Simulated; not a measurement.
# CaSi3: results and run times by method

The system is a crystal of composition CaSi3. A run at the HSE06 level (4 atoms, 6×6×6 k mesh) finished in 33 s, on 2 threads of an Arm Neoverse V1. Every run below took under a minute.

Cell: 4 atoms, space group Pm-3m, edges of 4.150 Å, angles of 90°, 17.87 Å³ per atom. Single points with forces and stress, computed with an electronic-structure code. Settings: no spin polarisation. Each run used 2 threads of an Arm Neoverse V1.
- PBE (plane waves to 420 eV with PAW; 8×8×8 mesh): 1.3 s; no gap, pressure −0.1 GPa
- r²SCAN (plane waves to 500 eV with PAW; 8×8×8 mesh; also populations and fields on a grid): 4.6 s; no gap, pressure −0.2 GPa
- HSE06 (plane waves to 420 eV with PAW; 6×6×6 mesh; also populations and fields on a grid): 33 s; no gap, pressure −1.3 GPa

No ratio to PBE is drawn for r²SCAN or HSE06, since the runs differ in settings.

The HSE06 run was launched with `dft run input.yaml --threads 2 --pin off --max-ram 2662MiB --backend cpu --events-out ev --progress --plain --runs-dir out`.

Times are wall-clock times, each measured once on a shared host, where other jobs can slow it. The program was a development build of December 2026, and later builds may differ in speed. The results hold for the settings shown, and need not be converged.
